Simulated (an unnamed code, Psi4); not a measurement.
# What PBE and CCSD(T) cost for BeN2H4

BeN2H4 has 7 atoms, and is taken here with a charge of −1 and with spin multiplicity 2. A run at the CCSD(T)/def2-TZVPD level (132 basis functions) needed 22 s in the unnamed code, on 4 threads of an Arm Neoverse V1, building on an earlier run. Every run below took under five minutes.

Neighbour distances: Be–N 1.51 Å, N–H 1.01 Å. Single points, run with the unnamed code. Settings: def2-TZVPD (132 functions); unrestricted. Each run used 4 threads of an Arm Neoverse V1.
- PBE-D4 (no search from other starts; started from an earlier run): 1.4 s; energy −126.59564 hartree
- r²SCAN-D4 (no search from other starts; started from an earlier run): 4.1 s; energy −126.68343 hartree
- PBE0-D4: 4.4 s; energy −126.60308 hartree
- CCSD(T) (2 frozen orbitals; no search from other starts; started from an earlier run): 22 s; energy −126.50472 hartree, correlation energy −0.55697 hartree

No ratio to PBE-D4 is drawn for r²SCAN-D4, PBE0-D4 or CCSD(T), because of different settings or a start from an earlier run. The highest filled level lies above zero in at least one run, where the extra charge is then held only by the finite basis.

Another geometry was used too. Neighbour distances: Be–N 1.52 Å, N–H 1.01 Å. Single points, computed with Psi4 1.11. Settings: aug-cc-pVDZ (105 functions); unrestricted. Each run used 1 thread of an Intel Xeon Platinum 8488C (Sapphire Rapids).
- ωB97M-V: 4.0 min; energy −126.67860 hartree
- B2PLYP (2 frozen orbitals; density fitting for correlation): 43 s; energy −126.61576 hartree

No ratio is drawn from the two times, since the runs differ in settings. The highest filled level lies above zero in at least one run, where the extra charge is then held only by the finite basis.

The CCSD(T)/def2-TZVPD run was launched with `dft run in.yaml --threads 4 --pin off --events-out ev --progress --plain --max-ram 3916MiB`.

Times are wall-clock times, each measured once on a host shared with other jobs, which makes it rough. The times of the unnamed code are those of a development build of December 2026. Unless noted, its times include a search for a lower state from other starts. The results hold for the settings shown, and need not be converged.
